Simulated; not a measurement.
Timings for Al2Si3: PBE, PBE0 and more

Al2Si3 has 5 atoms, and is taken here with a charge of −1 and with spin multiplicity 2. A run at the PBE0-D4/def2-TZVPD level (215 basis functions) finished in 15 s, on 4 threads of an Arm Neoverse V1. Every run below took under a minute.

Neighbour distances: Si–Si 2.32 to 2.37 Å, Al–Si 2.48 to 2.61 Å, Al–Al 2.62 Å. Single points, run with an electronic-structure code. Settings: def2-TZVPD (215 functions); unrestricted; no search from other starts. Each run used 4 threads of an Arm Neoverse V1.

Method     Energy (hartree)  Wall time  Notes
PBE-D4     −1352.70757       6.5 s      started from an earlier run
r²SCAN-D4  −1353.25628       18 s       started from an earlier run
PBE0-D4    −1352.80815       15 s

No ratio to PBE-D4 is drawn for r²SCAN-D4 or PBE0-D4, because of different settings or a start from an earlier run. The highest filled level lies above zero in at least one run, where the extra charge is then held only by the finite basis.

The PBE0-D4 run was launched with:
    dft run in.yaml --threads 4 --pin off --events-out ev --progress --plain --max-ram 4787MiB

Times are wall-clock times, each measured once on a shared host, where other jobs can slow it. The program was a development build of December 2026, and later builds may differ in speed. Results belong to these settings; their convergence is not shown here.
